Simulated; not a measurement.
# How long does CCSD(T) take for C2H10InN?

C2H10InN (SMILES [CH3][InH-]([CH3])[NH3+]) has 14 atoms, and is taken here as neutral and with spin multiplicity 1. A run at the CCSD(T)/def2-SVP level (118 basis functions) took 16 s, on 2 threads of an Arm Neoverse V2.

Neighbour distances include: In–N 2.42 Å, In–C 2.18 Å, In–H 1.75 Å, N–H 1.02 Å. Single points, run with an electronic-structure code. Settings: core potential. Each run used 2 threads of an Arm Neoverse V2.
- PBE0 (def2-TZVPD, 257 functions; also forces): 8.7 s; energy −326.99727 hartree, HOMO–LUMO gap 5.89 eV, dipole 4.34 D
- MP2 (def2-TZVPP, 283 functions; 7 frozen orbitals): 6.6 s; energy −326.17047 hartree, correlation energy −0.90649 hartree
- CCSD(T) (def2-SVP, 118 functions; 7 frozen orbitals): 16 s; energy −325.76576 hartree, correlation energy −0.66520 hartree

No ratio to PBE0/def2-TZVPD is drawn for MP2/def2-TZVPP or CCSD(T)/def2-SVP, since the runs differ in settings.

Another geometry was used too. Neighbour distances include: In–N 2.45 Å, In–C 2.22 Å, In–H 1.74 Å, N–H 1.01 to 1.02 Å. Single point, computed with an electronic-structure code. Settings: def2-SVP (118 functions); no search from other starts; core potential. r²SCAN-D4 took 3.6 s on 2 threads of an AMD EPYC 7R43 (Zen 3). Result: energy −326.98281 hartree, HOMO–LUMO gap 5.61 eV.

The CCSD(T)/def2-SVP run was launched with `dft run input.yaml --threads 2 --pin off --max-ram 5220MiB --events-out events.jsonl --progress --plain --runs-dir runs`.

Times are wall-clock times, each measured once on a shared host, where other jobs can slow it. The program was a development build of December 2026, and later builds may differ in speed. Unless noted, its times include a search for a lower state from other starts. Results belong to these settings; their convergence is not shown here.
